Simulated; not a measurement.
# C4H5ClF2: results and run times by method

C4H5ClF2 (SMILES CC(=CF)C(F)Cl) has 12 atoms, and is taken here as neutral and with spin multiplicity 1. A run at the CCSD(T)/def2-SVP level (127 basis functions) needed 28 s, on 2 threads of an Intel Xeon at 2.7 GHz.

Neighbour distances: C–Cl 1.82 Å, C–F 1.34 to 1.36 Å, C–C 1.34 to 1.50 Å, C–H 1.09 to 1.10 Å. Single points, run with an electronic-structure code. Each one ran with 2 threads of an Intel Xeon at 2.7 GHz.
- MP2 (def2-TZVPP, 298 functions; 11 frozen orbitals): 13 s; energy −814.22778 hartree, correlation energy −1.34175 hartree
- CCSD(T) (def2-SVP, 127 functions; 11 frozen orbitals): 28 s; energy −813.43008 hartree, correlation energy −1.12495 hartree

No cost ratio is given, since the runs differ in settings.

Another geometry was used too. Neighbour distances: C–Cl 1.81 Å, C–F 1.33 to 1.35 Å, C–C 1.33 to 1.50 Å, C–H 1.08 to 1.10 Å. Single point, computed with an electronic-structure code. Settings: def2-SVP (127 functions); no search from other starts. r²SCAN-D4 took 1.9 s on 2 threads of an Intel Xeon at 2.7 GHz. Result: energy −814.66723 hartree.

The CCSD(T)/def2-SVP run was launched with `dft run input.yaml --threads 2 --pin off --max-ram 4350MiB --events-out events.jsonl --progress --plain --runs-dir runs`.

Times are wall-clock times, each measured once on a shared host, where other jobs can slow it. The times of the program are those of a development build of December 2026. Unless noted, its times include a search for a lower state from other starts. Results belong to these settings; their convergence is not shown here.
